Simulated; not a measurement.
# What PBE and HSE06 cost for LaHf31O63

The system is a supercell of composition LaHf31O63. A run at the HSE06 level (95 atoms, 1×1×1 k mesh) needed 35 s, on one NVIDIA H100 GPU and 4 threads of an AMD EPYC 7R13 (Zen 3).

Cell: 95 atoms, edges of 10.323, 10.425 and 10.705 Å, angles of 90°, 99.7° and 90°, 11.96 Å³ per atom. Single points with forces, run with an electronic-structure code. Settings: spin-polarised; total moment held. Hardware for each run: one NVIDIA H100 GPU and 4 threads of an AMD EPYC 7R13 (Zen 3).
- PBE (plane waves to 420 eV with PAW (an earlier set); 1×1×1 shifted mesh): 4.1 s; gap 1.22 eV, largest force 0.035 eV/Å, net moment 1.00 μB
- r²SCAN (plane waves to 500 eV with PAW (an earlier set); 1×1×1 mesh): 6.4 s; gap 1.60 eV, largest force 0.275 eV/Å, net moment 1.00 μB
- HSE06 (plane waves to 420 eV with PAW (an earlier set); 1×1×1 mesh): 35 s; gap 2.17 eV, largest force 0.216 eV/Å, net moment 1.00 μB

No ratio to PBE is drawn for r²SCAN or HSE06, since the runs differ in settings.

Each time is the wall time of a single run on a shared host, where other jobs can slow it. Other jobs may have used the GPU too. The times of the program are those of a development build of December 2026. With spin, its times can include a search for a lower state. Gaps lie between the cell's highest filled and lowest empty level on the k mesh. The results hold for the settings shown, and need not be converged.
